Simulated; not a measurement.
# The cost of calculations on HfO2

HfO2 has 3 atoms, and is taken here with a charge of +1 and with spin multiplicity 4, which need not be its ground state. A run at the CCSDT(Q)/def2-SVP level (60 basis functions) finished in 34 s, on one NVIDIA H100 GPU and 2 threads of an AMD EPYC 7R13 (Zen 3). Every run below took under five minutes.

Neighbour distances: Hf–O 1.82 Å. Single points, run with an electronic-structure code. Settings: def2-SVP (60 functions); unrestricted; core potential.

| Method | Energy (hartree) | Correlation energy (hartree) | Wall time | Hardware | Notes |
| --- | --- | --- | --- | --- | --- |
| PBE | −197.79036 | – | 28 s | 1 thread, AMD EPYC 7R13 (Zen 3) |  |
| r²SCAN | −197.86712 | – | 69 s | 1 thread, AMD EPYC 7R13 (Zen 3) |  |
| HF | −196.73086 | – | 4.3 s | 1 thread, AMD EPYC 7R13 (Zen 3) |  |
| B3LYP | −197.92714 | – | 10 s | 1 thread, AMD EPYC 7R13 (Zen 3) |  |
| PBE0 | −197.73986 | – | 10 s | 1 thread, AMD EPYC 7R13 (Zen 3) |  |
| ωB97M-V | −197.78502 | – | 53 s | 1 thread, AMD EPYC 7R13 (Zen 3) |  |
| B2PLYP | −197.61426 | – | 16 s | 1 thread, AMD EPYC 7R13 (Zen 3) | 6 frozen orbitals |
| RPA@PBE | −197.29709 | −0.74496 | 30 s | 1 thread, AMD EPYC 7R13 (Zen 3) | 6 frozen orbitals |
| CCSD(T) | −197.10911 | −0.37824 | 52 s | 1 thread, AMD EPYC 7R13 (Zen 3) | 6 frozen orbitals |
| CCSDT(Q) | −197.11200 | −0.38113 | 34 s | 1 × NVIDIA H100 + 2 threads, AMD EPYC 7R13 (Zen 3) | 6 frozen orbitals |

No ratio to PBE is drawn for the higher levels, because of different hardware or searches for a lower state. CCSDT(Q) lies 2.89 millihartree below CCSD(T).

The CCSDT(Q) run was launched with `dft run in.yaml --threads 2 --pin off --events-out ev --progress --plain --max-ram 24576MiB --backend cuda --devices 0, --max-vram 18GiB`.

Times are wall-clock times, each measured once on a shared host, where other jobs can slow it. Other jobs may have used the GPU too. The program was a development build of December 2026, and later builds may differ in speed. Unless noted, its times include a search for a lower state from other starts. Results belong to these settings; their convergence is not shown here.
